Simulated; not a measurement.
# How long does HSE06 take for CaTa23O59?

The system is a supercell of composition CaTa23O59. A run at the HSE06 level (83 atoms, 1×1×1 k mesh) needed 84 s, on one NVIDIA H100 GPU and 4 threads of an AMD EPYC 7R13 (Zen 3), building on an earlier run.

Cell: 83 atoms, edges of 13.272, 13.272 and 10.709 Å, angles of 90°, 90° and 50.9°, 17.63 Å³ per atom. Single points with forces, computed with an electronic-structure code. Settings: a 1×1×1 k mesh; spin-polarised; total moment held. Each run used one NVIDIA H100 GPU and 4 threads of an AMD EPYC 7R13 (Zen 3).
- PBEsol (plane waves to 420 eV with PAW (an earlier set); started from an earlier run): 6.2 s; gap 0.30 eV, largest force 0.035 eV/Å, net moment 1.00 μB
- r²SCAN (plane waves to 500 eV with PAW (an earlier set)): 15 s; gap 0.45 eV, largest force 0.483 eV/Å, net moment 1.00 μB
- HSE06 (plane waves to 420 eV with PAW (an earlier set); started from an earlier run; also populations, field gradients and analysis of states): 84 s; gap 1.12 eV, largest force 1.998 eV/Å, net moment 1.00 μB

No ratio to PBEsol is drawn for r²SCAN or HSE06, since the runs differ in settings. From PBEsol to HSE06 the gap goes from 0.30 to 1.12 eV.

Times are wall-clock times, each measured once on a host shared with other jobs, which makes it rough. Other jobs may have used the GPU too. The program was a development build of December 2026, and later builds may differ in speed. With spin, its times can include a search for a lower state. Gaps lie between the cell's highest filled and lowest empty level on the k mesh. Results belong to these settings; their convergence is not shown here.
